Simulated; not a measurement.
# Timings for C3H3ClO2Zn: r²SCAN, CCSD(T) and more

C3H3ClO2Zn has 10 atoms, and is taken here as neutral and with spin multiplicity 1. A run at the CCSD(T)/def2-SVP level (134 basis functions) took 1.7 min, on 2 threads of an Arm Neoverse V2. Every run below took under five minutes.

Neighbour distances include: Zn–O 1.69 to 1.90 Å, C–Cl 1.70 Å, C–O 1.25 Å, C–C 1.36 to 1.43 Å. Single points, computed with an electronic-structure code. Hardware for each run: 2 threads of an Arm Neoverse V2.
- MP2 (def2-TZVPP, 303 functions; 15 frozen orbitals): 20 s; energy −2504.34251 hartree, correlation energy −2.00120 hartree
- CCSD(T) (def2-SVP, 134 functions; 15 frozen orbitals): 1.7 min; energy −2502.95307 hartree, correlation energy −1.35352 hartree

No ratio is drawn from the two times, since the runs differ in settings. The T1 diagnostic reaches 0.054, so coupled cluster is less dependable here than usual.

Another geometry was used too. Neighbour distances include: Zn–O 1.63 to 2.21 Å, C–Cl 1.68 Å, C–O 1.22 Å, C–C 1.34 to 1.45 Å. Single point, run with an electronic-structure code. Settings: def2-SVP (134 functions); no search from other starts. r²SCAN-D4 took 4.2 s on 2 threads of an Arm Neoverse V2. Result: energy −2505.23193 hartree, HOMO–LUMO gap 0.66 eV.

The CCSD(T)/def2-SVP run was launched with `dft run input.yaml --threads 2 --pin off --max-ram 6090MiB --events-out events.jsonl --progress --plain --runs-dir runs`.

Each time is the wall time of a single run on a shared host, where other jobs can slow it. The program was a development build of December 2026, and later builds may differ in speed. Unless noted, its times include a search for a lower state from other starts. Results belong to these settings; their convergence is not shown here.
